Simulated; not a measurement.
# C3H9FS3Zr: results and run times by method

C3H9FS3Zr has 17 atoms, and is taken here as neutral and with spin multiplicity 1. A run at the CCSD(T)/def2-TZVPP level (432 basis functions) took 32 s, on one NVIDIA H100 GPU and 5 threads of an AMD EPYC 7R13 (Zen 3). Every run below took under a minute.

Neighbour distances include: Zr–S 2.41 to 2.42 Å, Zr–F 1.91 Å, Zr–C 2.90 to 3.12 Å, C–S 1.82 to 1.83 Å. Single points, run with an electronic-structure code. Settings: core potential. Each one ran with one NVIDIA H100 GPU and 5 threads of an AMD EPYC 7R13 (Zen 3).

| Method | Basis | Energy (hartree) | Correlation energy (hartree) | HOMO–LUMO gap (eV) | Dipole (D) | Wall time | Notes |
| --- | --- | --- | --- | --- | --- | --- | --- |
| LDA | def2-TZVPP (432 functions) | −1455.58685 | – | 3.10 | – | 9.5 s |  |
| BLYP-D4 | def2-TZVPP (432 functions) | −1461.49382 | – | 3.17 | – | 6.5 s |  |
| B97M-V | def2-TZVPP (432 functions) | −1461.25090 | – | 3.71 | – | 14 s |  |
| r²SCAN-D4 | def2-TZVPP (432 functions) | −1461.41007 | – | 3.60 | 0.66 | 9.0 s | also forces |
| HSE06-D4 | def2-TZVPP (432 functions) | −1460.87884 | – | 4.37 | – | 10 s |  |
| PBE0-D4 | def2-TZVPP (432 functions) | −1460.91431 | – | 5.13 | – | 10 s |  |
| r²SCANh-D4 | def2-TZVPP (432 functions) | −1461.37679 | – | 4.31 | – | 10 s |  |
| PBE-QIDH | def2-TZVPP (432 functions) | −1460.55798 | – | – | – | 8.0 s | 19 frozen orbitals |
| MP2 | def2-QZVPP (789 functions) | −1459.63087 | −1.83336 | – | – | 17 s | 19 frozen orbitals |
| RPA@PBE | def2-TZVPP (432 functions) | −1460.33299 | −2.70245 | – | – | 15 s | 19 frozen orbitals |
| CCSD(T) | def2-TZVPP (432 functions) | −1459.57415 | −1.82410 | – | – | 32 s | 19 frozen orbitals |

No ratio to LDA/def2-TZVPP is drawn for the higher levels, because of different settings or a GPU on a shared host. A busy host probably lengthened the runs of LDA/def2-TZVPP, PBE0-D4/def2-TZVPP and RPA@PBE/def2-TZVPP.

The CCSD(T)/def2-TZVPP run was launched with `dft run in.yaml --threads 5 --pin off --events-out ev --progress --plain --max-ram 66560MiB --backend cuda --devices 0, --max-vram 37GiB`.

Times are wall-clock times, each measured once on a host shared with other jobs, which makes it rough. Other jobs may have used the GPU too. The program was a development build of December 2026, and later builds may differ in speed. Unless noted, its times include a search for a lower state from other starts. The results hold for the settings shown, and need not be converged.
